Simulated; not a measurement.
Timings for SiP2H: PBE, CCSDT(Q) and more

SiP2H has 4 atoms, and is taken here with a charge of +1 and with spin multiplicity 3, which need not be its ground state. A run at the CCSDT(Q)/cc-pVDZ level (59 basis functions) finished in 2.0 min, on 1 thread of an Arm Neoverse V1. Every run below took under five minutes.

Neighbour distances: P–P 1.92 Å, Si–P 2.17 Å, Si–H 1.53 Å. Single points, computed with an electronic-structure code. Each run used 1 thread of an Arm Neoverse V1.

Method         Basis                   Energy (hartree)  Correlation energy (hartree)  Wall time  Notes
PBE            cc-pVDZ (59 functions)  −971.93962        –                             7.5 s      unrestricted
revPBE         cc-pVDZ (59 functions)  −972.21806        –                             8.0 s      unrestricted
B97M-V         cc-pVDZ (59 functions)  −972.15004        –                             33 s       unrestricted
r²SCAN         cc-pVDZ (59 functions)  −972.31611        –                             21 s       unrestricted
HF             cc-pVDZ (59 functions)  −970.63070        –                             4.2 s      unrestricted
B3LYP          cc-pVDZ (59 functions)  −972.44250        –                             4.1 s      unrestricted
PBE0           cc-pVDZ (59 functions)  −972.01077        –                             3.7 s      unrestricted
ωB97M-V        cc-pVDZ (59 functions)  −972.32336        –                             21 s       unrestricted
B2PLYP         cc-pVDZ (59 functions)  −972.00087        –                             5.0 s      15 frozen orbitals; unrestricted
MP2            cc-pVDZ (59 functions)  −970.89444        −0.29469                      7.5 s      15 frozen orbitals; restricted open-shell; also forces
RPA@PBE        cc-pVDZ (59 functions)  −971.09011        −0.51954                      14 s       15 frozen orbitals; unrestricted
MRCISD+Q(4,6)  6-31G (41 functions)    −970.64741        –                             14 s       frozen core; restricted open-shell
CCSD(T)        cc-pVDZ (59 functions)  −970.94780        −0.31710                      29 s       15 frozen orbitals; unrestricted
CCSDT(Q)       cc-pVDZ (59 functions)  −970.95421        −0.32350                      2.0 min    15 frozen orbitals; unrestricted

No ratio to PBE/cc-pVDZ is drawn for the higher levels, because of different settings or searches for a lower state. ⟨S²⟩ of the unrestricted determinant reaches 2.78, against 2.00 for a pure spin state. CCSDT(Q)/cc-pVDZ lies 6.41 millihartree below CCSD(T)/cc-pVDZ. The T1 diagnostic reaches 0.082, so coupled cluster is less dependable here than usual.

The CCSDT(Q)/cc-pVDZ run was launched with:
    dft run in.yaml --threads 1 --pin off --events-out ev --progress --plain --max-ram 2393MiB

Each time is the wall time of a single run on a shared host, where other jobs can slow it. The program was a development build of December 2026, and later builds may differ in speed. Unless noted, its times include a search for a lower state from other starts. The results hold for the settings shown, and need not be converged.
